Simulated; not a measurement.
# C3H7NSeSi at 2 levels of theory: results, times and hardware

C3H7NSeSi (SMILES C[Se]C([SiH3])C#N) has 13 atoms, and is taken here as neutral and with spin multiplicity 1. A run at the r²SCAN-D4/def2-SVP level (141 basis functions) finished in 2.2 s, on 4 threads of an Arm Neoverse V1. Every run below took under ten seconds.

Neighbour distances include: C–Se 1.95 to 2.00 Å, Si–C 1.93 Å, C–N 1.15 Å, C–C 1.42 Å. Single points, run with an electronic-structure code. Each one ran with 4 threads of an Arm Neoverse V1.
- r²SCAN-D4 (def2-SVP, 141 functions; no search from other starts): 2.2 s; energy −2863.64940 hartree
- HF (STO-3G, 54 functions): 0.26 s; energy −2829.18288 hartree

No ratio is drawn from the two times, since the runs differ in settings.

The r²SCAN-D4/def2-SVP run was launched with `dft run input.yaml --threads 4 --pin off --max-ram 7830MiB --events-out events.jsonl --progress --plain --runs-dir runs`.

Times are wall-clock times, each measured once on a shared host, where other jobs can slow it. The times of the program are those of a development build of December 2026. Unless noted, its times include a search for a lower state from other starts. The results hold for the settings shown, and need not be converged.
